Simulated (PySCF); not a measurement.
# YbF4: results and run times by method

YbF4 has 5 atoms, and is taken here with a charge of −1 and with spin multiplicity 1. A run at the CAM-B3LYP level (89 basis functions) needed 4.5 s in PySCF, on 2 threads of an Arm Neoverse V1, building on an earlier run. Every run below took under ten seconds.

Neighbour distances: Yb–F 2.03 Å. Single points with forces, computed with PySCF 2.14.0. Settings: Yb lcecp-1-SVP with ECP59, F def2-SVP (89 functions); density fitting; 13 f electrons in the core, outside the multiplicity; started from an earlier run. Each run used 2 threads of an Arm Neoverse V1.

| Method | Energy (hartree) | HOMO–LUMO gap (eV) | Wall time |
| --- | --- | --- | --- |
| TPSS | −438.90933 | 6.69 | 4.9 s |
| CAM-B3LYP | −438.78138 | 11.09 | 4.5 s |

No ratio is drawn from the two times, because of a start from an earlier run.

The CAM-B3LYP run was launched with `OMP_NUM_THREADS=2 python run.py`.

Each time is the wall time of a single run on a shared host, where other jobs can slow it. The results hold for the settings shown, and need not be converged.
